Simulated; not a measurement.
# Timings for V6H10O20: PBE, RPA@PBE and more

V6H10O20 has 36 atoms, and is taken here as neutral and with spin multiplicity 1. A run at the RPA@PBE/def2-SVP level (516 basis functions) finished in 24 s, on one NVIDIA H100 GPU and 2 threads of an AMD EPYC 7R13 (Zen 3), building on an earlier run. Every run below took under a minute.

Neighbour distances: V–V 2.61 to 3.35 Å, V–O 1.56 to 2.65 Å, O–O 1.42 Å, O–H 0.98 to 1.12 Å. No bond of normal length joins V5H7O16 and VH3O4, which come within 1.30 Å. Single points, run with an electronic-structure code. Settings: no search from other starts. Each one ran with one NVIDIA H100 GPU and 2 threads of an AMD EPYC 7R13 (Zen 3).

| Method | Basis | Energy (hartree) | Correlation energy (hartree) | HOMO–LUMO gap (eV) | Dipole (D) | Wall time | Notes |
| --- | --- | --- | --- | --- | --- | --- | --- |
| PBE-D4 | def2-SVP (516 functions) | −7170.99472 | – | 1.80 | 5.89 | 18 s | density fitting; started from an earlier run; also forces |
| r²SCAN-D4 | def2-SVP (516 functions) | −7172.86963 | – | 2.10 | – | 25 s | density fitting; started from an earlier run |
| HF | 6-31G (362 functions) | −7159.21523 | – | 10.20 | – | 22 s |  |
| B3LYP-D4 | 6-31G (362 functions) | −7174.76560 | – | 3.63 | – | 16 s |  |
| PBE0-D4 | def2-SVP (516 functions) | −7170.63892 | – | 4.05 | – | 20 s | density fitting; started from an earlier run |
| PBE-QIDH | def2-SVP (516 functions) | −7168.97649 | – | – | – | 31 s | 50 frozen orbitals; density fitting; started from an earlier run |
| MP2 | def2-SVP (516 functions) | −7165.12378 | −6.94925 | – | – | 49 s | 50 frozen orbitals; started from an earlier run |
| RPA@PBE | def2-SVP (516 functions) | −7167.04507 | −9.47571 | – | – | 24 s | 50 frozen orbitals; started from an earlier run |

No ratio to PBE-D4/def2-SVP is drawn for the higher levels, since the runs differ in settings. A busy host probably lengthened several of these runs.

The RPA@PBE/def2-SVP run was launched with `dft run in.yaml --threads 2 --pin off --events-out ev --progress --plain --max-ram 32768MiB --backend cuda --devices 0, --max-vram 18GiB`.

Each time is the wall time of a single run on a host shared with other jobs, which makes it rough. Other jobs may have used the GPU too. The times of the program are those of a development build of December 2026. The results hold for the settings shown, and need not be converged.
